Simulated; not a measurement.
CH3FOZn at 2 levels of theory: results, times and hardware

CH3FOZn (SMILES C[O][Zn][F]) has 7 atoms, and is taken here as neutral and with spin multiplicity 3, which need not be its ground state. A run at the PBE0/def2-TZVPD level (195 basis functions) took 23 s, on 2 threads of an Arm Neoverse V2. Every run below took under a minute.

Neighbour distances: Zn–F 1.73 Å, Zn–O 1.76 Å, C–O 1.40 Å, C–H 1.11 Å. Single point, computed with an electronic-structure code. Settings: def2-TZVPD (195 functions); unrestricted. PBE0 took 23 s on 2 threads of an Arm Neoverse V2. Result: energy −1993.84961 hartree.

Neighbour distances: Zn–F 1.73 Å, Zn–O 1.76 Å, C–O 1.40 Å, C–H 1.11 Å. Single point, computed with an electronic-structure code. Settings: def2-SVP (88 functions); unrestricted; no search from other starts. r²SCAN-D4 took 3.6 s on 2 threads of an Arm Neoverse V2. Result: energy −1993.68596 hartree.

The PBE0/def2-TZVPD run was launched with:
    dft run input.yaml --threads 2 --pin off --max-ram 4350MiB --events-out events.jsonl --progress --plain --runs-dir runs

Each time is the wall time of a single run on a shared host, where other jobs can slow it. The times of the program are those of a development build of December 2026. Unless noted, its times include a search for a lower state from other starts. Results belong to these settings; their convergence is not shown here.
